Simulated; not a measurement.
# The cost of calculations on C6H6OS

C6H6OS (SMILES O=CC1C=CC=C1S) has 14 atoms, and is taken here as neutral and with spin multiplicity 1. A run at the CCSD(T)/def2-SVP level (146 basis functions) needed 85 s, on 2 threads of an Arm Neoverse V1.

Neighbour distances include: C–S 1.75 Å, C–O 1.20 Å, C–C 1.36 to 1.54 Å, S–H 1.35 Å. Single points, run with an electronic-structure code. Each one ran with 2 threads of an Arm Neoverse V1.
- MP2 (def2-TZVPP, 343 functions; 12 frozen orbitals): 30 s; energy −704.52394 hartree, correlation energy −1.35774 hartree
- CCSD(T) (def2-SVP, 146 functions; 12 frozen orbitals): 85 s; energy −703.88313 hartree, correlation energy −1.20094 hartree

No cost ratio is given, since the runs differ in settings.

Another geometry was used too. Neighbour distances include: C–S 1.75 Å, C–O 1.19 Å, C–C 1.34 to 1.52 Å, S–H 1.33 Å. Single point, run with an electronic-structure code. Settings: def2-SVP (146 functions); no search from other starts. r²SCAN-D4 took 4.5 s on 2 threads of an Arm Neoverse V1. Result: energy −705.05925 hartree, HOMO–LUMO gap 3.30 eV.

The CCSD(T)/def2-SVP run was launched with `dft run input.yaml --threads 2 --pin off --max-ram 5220MiB --events-out events.jsonl --progress --plain --runs-dir runs`.

Times are wall-clock times, each measured once on a host shared with other jobs, which makes it rough. The program was a development build of December 2026, and later builds may differ in speed. Unless noted, its times include a search for a lower state from other starts. The results hold for the settings shown, and need not be converged.
